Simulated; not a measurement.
# What HF and r²SCAN cost for C4H8Be

C4H8Be (SMILES [BeH][C]1(C)CC1) has 13 atoms, and is taken here as neutral and with spin multiplicity 1. A run at the r²SCAN-D4/def2-SVP level (105 basis functions) needed 1.8 s, on 2 threads of an Arm Neoverse V2. Every run below took under ten seconds.

Neighbour distances: C–C 1.48 to 1.52 Å, Be–C 1.65 Å, C–H 1.08 to 1.09 Å, Be–H 1.28 Å. Single points, computed with an electronic-structure code. Each one ran with 2 threads of an Arm Neoverse V2.

| Method | Basis | Energy (hartree) | Wall time | Notes |
| --- | --- | --- | --- | --- |
| r²SCAN-D4 | def2-SVP (105 functions) | −171.67833 | 1.8 s | no search from other starts |
| HF | STO-3G (33 functions) | −168.65403 | 0.12 s |  |

No cost ratio is given, since the runs differ in settings.

The r²SCAN-D4/def2-SVP run was launched with `dft run input.yaml --threads 2 --pin off --max-ram 4350MiB --events-out events.jsonl --progress --plain --runs-dir runs`.

Each time is the wall time of a single run on a host shared with other jobs, which makes it rough. The times of the program are those of a development build of December 2026. Unless noted, its times include a search for a lower state from other starts. The results hold for the settings shown, and need not be converged.
